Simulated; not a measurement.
# Si24HO47F at 2 levels of theory: results, times and hardware

The system is a supercell of composition Si24HO47F. A run at the HSE06 level (73 atoms, 1×1×1 shifted k mesh) took 50 s, on one NVIDIA H100 GPU and 2 threads of an AMD EPYC 7R13 (Zen 3). Every run below took under five minutes.

Cell: 73 atoms, edges of 9.902, 9.902 and 10.886 Å, angles of 90°, 90° and 120°, 12.66 Å³ per atom. Single point with forces, populations and analysis of states, computed with an electronic-structure code. Settings: plane waves to 420 eV with PAW; a 1×1×1 shifted k mesh; no spin polarisation; symmetry off. HSE06 took 50 s on one NVIDIA H100 GPU and 2 threads of an AMD EPYC 7R13 (Zen 3). Result: gap 8.18 eV, largest force 0.452 eV/Å.

Starting cell: 73 atoms, edges of 9.902, 9.902 and 10.886 Å, angles of 90°, 90° and 120°, 12.66 Å³ per atom. Its atoms' positions may differ from those above. Relaxation of the atoms, computed with an electronic-structure code. Further output: populations and fields on a grid. Settings: plane waves to 420 eV with PAW; a 1×1×1 shifted k mesh; no spin polarisation; symmetry off. PBEsol took 2.8 min on one NVIDIA H100 GPU and 2 threads of an AMD EPYC 7R13 (Zen 3). Result: gap 6.28 eV.

The HSE06 run was launched with `dft run in.yaml --threads 2 --pin off --max-ram 30400MiB --runs-dir r --events-out ev --progress --plain --backend cuda --devices 0, --max-vram 18GiB`.

Times are wall-clock times, each measured once on a shared host, where other jobs can slow it. Other jobs may have used the GPU too. The times of the program are those of a development build of December 2026. Gaps lie between the cell's highest filled and lowest empty level on the k mesh. The 1×1×1 mesh is coarse, and a denser one would cost more. The results hold for the settings shown, and need not be converged.
